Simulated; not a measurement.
# The cost of calculations on C4H4Zn

C4H4Zn has 9 atoms, and is taken here as neutral and with spin multiplicity 1. A run at the r²SCAN-D4/def2-SVP level (107 basis functions) finished in 3.9 s, on 2 threads of an Intel Xeon at 2.5 GHz (Skylake/Cascade Lake). Every run below took under ten seconds.

Neighbour distances: Zn–C 1.93 Å, C–C 1.20 Å, Zn–H 1.50 Å, C–H 1.05 to 1.06 Å. No bond of normal length joins C2H2Zn and C2H2, which come within 2.71 Å. Single points, computed with an electronic-structure code. Hardware for each run: 2 threads of an Intel Xeon at 2.5 GHz (Skylake/Cascade Lake).
- r²SCAN-D4 (def2-SVP, 107 functions; no search from other starts): 3.9 s; energy −1933.57097 hartree, HOMO–LUMO gap 5.71 eV
- HF (STO-3G, 42 functions): 4.8 s; energy −1908.89418 hartree

No ratio is drawn from the two times, since the runs differ in settings.

The r²SCAN-D4/def2-SVP run was launched with `dft run input.yaml --threads 2 --pin off --max-ram 4350MiB --events-out events.jsonl --progress --plain --runs-dir runs`.

Each time is the wall time of a single run on a shared host, where other jobs can slow it. The program was a development build of December 2026, and later builds may differ in speed. Unless noted, its times include a search for a lower state from other starts. Results belong to these settings; their convergence is not shown here.
